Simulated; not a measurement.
# Mo32HS63: results and run times by method

The system is a supercell of composition Mo32HS63 with a charge of −1 per cell. A run at the HSE06 level (96 atoms, 1×1×1 shifted k mesh) needed 42 s, on one NVIDIA H100 GPU and 5 threads of an AMD EPYC 7R13 (Zen 3), building on an earlier run. Every run below took under a minute.

Cell: 96 atoms, edges of 12.489, 12.489 and 12.083 Å, angles of 90°, 90° and 120°, 17.00 Å³ per atom. Single points with forces, computed with an electronic-structure code. Settings: no spin polarisation. Hardware for each run: one NVIDIA H100 GPU and 5 threads of an AMD EPYC 7R13 (Zen 3).
- PBE (plane waves to 420 eV with PAW (an earlier set); 2×2×2 shifted mesh; started from an earlier run; also populations and analysis of states): 18 s; gap 0.40 eV, largest force 0.054 eV/Å
- r²SCAN (plane waves to 500 eV with PAW (an earlier set); 1×1×1 shifted mesh): 9.5 s; gap 0.49 eV, largest force 0.221 eV/Å
- HSE06 (plane waves to 420 eV with PAW (an earlier set); 1×1×1 shifted mesh; started from an earlier run; also populations and analysis of states): 42 s; gap 0.92 eV, largest force 0.570 eV/Å

No ratio to PBE is drawn for r²SCAN or HSE06, since the runs differ in settings.

Each time is the wall time of a single run on a host shared with other jobs, which makes it rough. Other jobs may have used the GPU too. The times of the program are those of a development build of December 2026. Gaps lie between the cell's highest filled and lowest empty level on the k mesh. The results hold for the settings shown, and need not be converged.
